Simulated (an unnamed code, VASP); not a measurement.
Timings for Ti4Zn4O8F8: PBE, HSE06 and more

The system is an interface cell of composition Ti4Zn4O8F8. A run at the HSE06 level (24 atoms, 4×4×2 k mesh) needed 1.8 min in the unnamed code, on 8 threads of an Arm Neoverse V2.

Cell: 24 atoms, edges of 4.641, 4.641 and 12.411 Å, angles of 90°. Single points, computed with the unnamed code. Settings: no spin polarisation. Each one ran with 8 threads of an Arm Neoverse V2.

Method  Basis                         k mesh  Gap (eV)  Largest force (eV/Å)  Wall time  Notes
r²SCAN  PAW (an earlier set), 500 eV  6×6×2   2.84      0.094                 26 s       also forces
HSE06   PAW (an earlier set), 420 eV  4×4×2   4.03      –                     1.8 min    also fields on a grid

No ratio is drawn from the two times, since the runs differ in settings.

The cell is the same as above. Single points with forces and stress, run with VASP 6.6.1. Settings: a 6×6×2 k mesh; no spin polarisation.

Method  Basis                          Gap (eV)  Largest force (eV/Å)  Hardware
PBE     PAW (F, O, Ti_sv, Zn), 520 eV  2.45      0.091                 1 MPI rank, AMD EPYC (Zen 5)
r²SCAN  PAW (F, O, Ti_sv, Zn), 580 eV  2.85      0.257                 1 MPI rank, Intel Xeon

The HSE06 run was launched with:
    dft run input.yaml --threads 8 --pin off --max-ram 22528MiB --backend cpu --events-out ev --progress --plain --runs-dir out

Times are wall-clock times, each measured once on a host shared with other jobs, which makes it rough. The times of the unnamed code are those of a development build of December 2026. Gaps lie between the cell's highest filled and lowest empty level on the k mesh. The results hold for the settings shown, and need not be converged.
